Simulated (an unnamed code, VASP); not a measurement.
# How long does HSE06 take for Cs2AgSbBr6?

The system is a crystal of composition Cs2AgSbBr6. A run at the HSE06 level (10 atoms, 2×2×2 k mesh) finished in 41 s in the unnamed code, on 8 threads of an Intel Xeon 6975P-C (Granite Rapids).

Cell: 10 atoms, space group Fm-3m, edges of 7.949 Å, angles of 60°, 35.52 Å³ per atom. Single points with forces, stress and bands on a path, computed with the unnamed code. Settings: no spin polarisation. Each run used 8 threads of an Intel Xeon 6975P-C (Granite Rapids).

| Method | Basis | k mesh | Gap (eV) | Pressure (GPa) | Largest force (eV/Å) | Wall time |
| --- | --- | --- | --- | --- | --- | --- |
| PBE | PAW, 420 eV | 4×4×4 | 0.82 | 0.8 | 0.045 | 3.8 s |
| r²SCAN | PAW, 500 eV | 4×4×4 | 1.13 | 0.0 | 0.002 | 3.8 s |
| HF | PAW, 420 eV | 2×2×2 | 7.28 | 3.6 | 0.466 | 51 s |
| HSE06 | PAW, 420 eV | 2×2×2 | 1.58 | 0.5 | 0.200 | 41 s |
| PBE0 | PAW, 420 eV | 2×2×2 | 2.24 | 0.5 | 0.203 | 44 s |

At the same numerical settings on the same kind of machine, PBE0 took about 0.86 times as long as HF. A ratio under one can come from fewer iterations or a quieter host.

Starting cell: 10 atoms, space group Fm-3m, edges of 8.046 Å, angles of 60°, 36.83 Å³ per atom. Relaxations of cell and atoms, computed with VASP 6.6.1. Settings: plane waves to 600 eV with PAW (Ag, Br, Cs_sv, Sb); a 4×4×4 k mesh; no spin polarisation. Each run used 2 MPI ranks on an Intel Xeon 6975P-C (Granite Rapids).

| Method | Relaxed volume (Å³/atom) | Gap (eV) |
| --- | --- | --- |
| LDA | 32.39 | 0.49 |
| r²SCAN | 35.45 | 1.11 |

The cell relaxes to 35.45 Å³ per atom with r²SCAN, against 32.39 with LDA.

The HSE06 run was launched with `dft run input.yaml --threads 8 --pin off --max-ram 20275MiB --backend cpu --events-out ev --progress --plain --runs-dir out`.

Each time is the wall time of a single run on a shared host, where other jobs can slow it. The unnamed code was a development build of December 2026, and later builds may differ in speed. Gaps are read on the k mesh, which can miss the band edges. The results hold for the settings shown, and need not be converged.
